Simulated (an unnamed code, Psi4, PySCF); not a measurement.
# HfNH2Cl3: results and run times by method

HfNH2Cl3 (SMILES [NH2][Hf]([Cl])([Cl])[Cl]) has 7 atoms, and is taken here as neutral and with spin multiplicity 1. A run at the CCSD(T)/def2-TZVPP level (241 basis functions) finished in 3.5 min in the unnamed code, on 4 threads of an Arm Neoverse V1.

Neighbour distances: Hf–Cl 2.34 Å, Hf–N 1.99 Å, N–H 1.01 Å. Single points, run with the unnamed code. Settings: core potential. Hardware for each run: 4 threads of an Arm Neoverse V1.

| Method | Basis | Energy (hartree) | Correlation energy (hartree) | HOMO–LUMO gap (eV) | Dipole (D) | Wall time | Notes |
| --- | --- | --- | --- | --- | --- | --- | --- |
| LDA | def2-TZVPP (241 functions) | −1479.91626 | – | 4.39 | – | 2.1 s |  |
| BLYP-D4 | def2-TZVPP (241 functions) | −1484.90990 | – | 4.44 | – | 3.1 s |  |
| B97M-V | def2-TZVPP (241 functions) | −1484.59029 | – | 5.07 | – | 11 s |  |
| r²SCAN-D4 | def2-TZVPP (241 functions) | −1484.85288 | – | 4.97 | 2.72 | 7.0 s | also forces |
| BHLYP-D4 | def2-TZVPP (241 functions) | −1484.82104 | – | 9.03 | – | 4.1 s |  |
| HSE06-D4 | def2-TZVPP (241 functions) | −1484.39190 | – | 5.93 | – | 4.3 s |  |
| PBE0-D4 | def2-TZVPP (241 functions) | −1484.41914 | – | 6.71 | – | 4.0 s |  |
| PBE-QIDH | def2-TZVPP (241 functions) | −1484.07891 | – | – | – | 6.5 s | 16 frozen orbitals |
| MP2 | def2-QZVPP (408 functions) | −1483.23112 | −1.21891 | – | – | 15 s | 16 frozen orbitals |
| RPA@PBE | def2-TZVPP (241 functions) | −1483.62222 | −1.72499 | – | – | 6.5 s | 16 frozen orbitals |
| CCSD(T) | def2-TZVPP (241 functions) | −1483.16099 | −1.19007 | – | – | 3.5 min | 16 frozen orbitals |

On like hardware and at like settings, PBE-QIDH/def2-TZVPP took about 3.1 times as long as LDA/def2-TZVPP, RPA@PBE/def2-TZVPP about 3.1 times and CCSD(T)/def2-TZVPP about 100 times. No ratio to LDA/def2-TZVPP is drawn for r²SCAN-D4/def2-TZVPP or MP2/def2-QZVPP, since the runs differ in settings.

Another geometry was used too. Neighbour distances: Hf–Cl 2.34 Å, Hf–N 2.00 Å, N–H 1.01 Å. Single points, computed with PySCF 2.14.0. Settings: density fitting; core potential. Hardware for each run: 2 threads of an Intel Xeon 6975P-C (Granite Rapids).

| Method | Basis | Energy (hartree) | Correlation energy (hartree) | HOMO–LUMO gap (eV) | Dipole (D) | Notes |
| --- | --- | --- | --- | --- | --- | --- |
| PBE-D4 | def2-TZVPP (241 functions) | −1484.33951 | – | 4.45 | 2.67 |  |
| r²SCAN-D4 | def2-TZVPP (241 functions) | −1484.85316 | – | 4.97 | 2.73 |  |
| ωB97M-V | def2-TZVPP (241 functions) | −1484.77800 | – | 11.16 | 2.66 |  |
| PBE-QIDH | def2-TZVPP (241 functions) | −1484.07885 | – | – | – | 16 frozen orbitals |
| MP2 | def2-TZVPP (241 functions) | −1483.06665 | −1.09580 | – | – | 16 frozen orbitals |
| CCSD(T) | def2-TZVP (194 functions) | −1483.10511 | −1.14062 | – | – | 16 frozen orbitals |

Neighbour distances at the start: Hf–Cl 2.52 Å, Hf–N 2.21 Å, N–H 1.06 Å. Geometry optimisations, computed with the unnamed code. Settings: def2-SVP (110 functions); core potential.

| Method | Energy (hartree) | Dipole (D) | Wall time | Hardware |
| --- | --- | --- | --- | --- |
| r²SCAN-D4 | −1484.30427 | 2.98 | 50 s | 2 threads, Arm Neoverse V2 |
| PBE0 | −1483.85911 | 2.95 | 17 s | 4 threads, Arm Neoverse V1 |

No cost ratio is given, since the runs differ in hardware.

Neighbour distances: Hf–Cl 2.34 Å, Hf–N 2.00 Å, N–H 1.01 Å. Single points, run with Psi4 1.11. Settings: density fitting; core potential.

| Method | Basis | Energy (hartree) | Correlation energy (hartree) | HOMO–LUMO gap (eV) | Dipole (D) | Hardware | Notes |
| --- | --- | --- | --- | --- | --- | --- | --- |
| PBE-D4 | def2-TZVPP (241 functions) | −1484.33950 | – | 4.45 | 2.67 | 2 threads, Intel Xeon at 2.5 GHz (Skylake/Cascade Lake) |  |
| r²SCAN-D4 | def2-TZVPP (241 functions) | −1484.85283 | – | 4.97 | 2.73 | 2 threads, Intel Xeon 6975P-C (Granite Rapids) |  |
| B3LYP-D4 | def2-TZVPP (241 functions) | −1485.01757 | – | 6.24 | 2.67 | 2 threads, Intel Xeon at 2.5 GHz (Skylake/Cascade Lake) |  |
| MP2 | def2-QZVPP (408 functions) | −1483.23061 | −1.21851 | – | – | 2 threads, Intel Xeon at 2.5 GHz (Skylake/Cascade Lake) | 16 frozen orbitals; density fitting for correlation |

No ratio to PBE-D4/def2-TZVPP is drawn for r²SCAN-D4/def2-TZVPP, B3LYP-D4/def2-TZVPP or MP2/def2-QZVPP, since the runs differ in hardware or settings.

The CCSD(T)/def2-TZVPP run was launched with `dft run in.yaml --threads 4 --pin off --events-out ev --progress --plain --max-ram 10444MiB`.

Each time is the wall time of a single run on a shared host, where other jobs can slow it. The times of the unnamed code are those of a development build of December 2026. Unless noted, its times include a search for a lower state from other starts. The results hold for the settings shown, and need not be converged.
